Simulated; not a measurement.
# AlSi7H16: results and run times by method

AlSi7H16 has 24 atoms, and is taken here as neutral and with spin multiplicity 2. A run at the PBE0-D4/def2-SVP level (224 basis functions) needed 7.0 s, on 4 threads of an AMD EPYC 9B45 (Zen 5).

Neighbour distances: Si–Si 2.35 to 2.36 Å, Al–Si 2.50 Å, Si–H 1.51 to 1.53 Å, Al–H 1.63 Å. Single points, computed with an electronic-structure code. Settings: def2-SVP (224 functions); unrestricted; no search from other starts. Each run used 4 threads of an AMD EPYC 9B45 (Zen 5).

| Method | Energy (hartree) | Wall time | Notes |
| --- | --- | --- | --- |
| PBE-D4 | −2276.51968 | 3.6 s | started from an earlier run |
| PBE0-D4 | −2276.75480 | 7.0 s |  |
| r²SCAN0-D4 | −2277.47064 | 8.5 s | started from an earlier run |

No ratio to PBE-D4 is drawn for PBE0-D4 or r²SCAN0-D4, because of different settings or a start from an earlier run.

The PBE0-D4 run was launched with `dft run in.yaml --threads 4 --pin off --events-out ev --progress --plain --max-ram 6963MiB`.

Each time is the wall time of a single run on a host shared with other jobs, which makes it rough. The program was a development build of December 2026, and later builds may differ in speed. The results hold for the settings shown, and need not be converged.
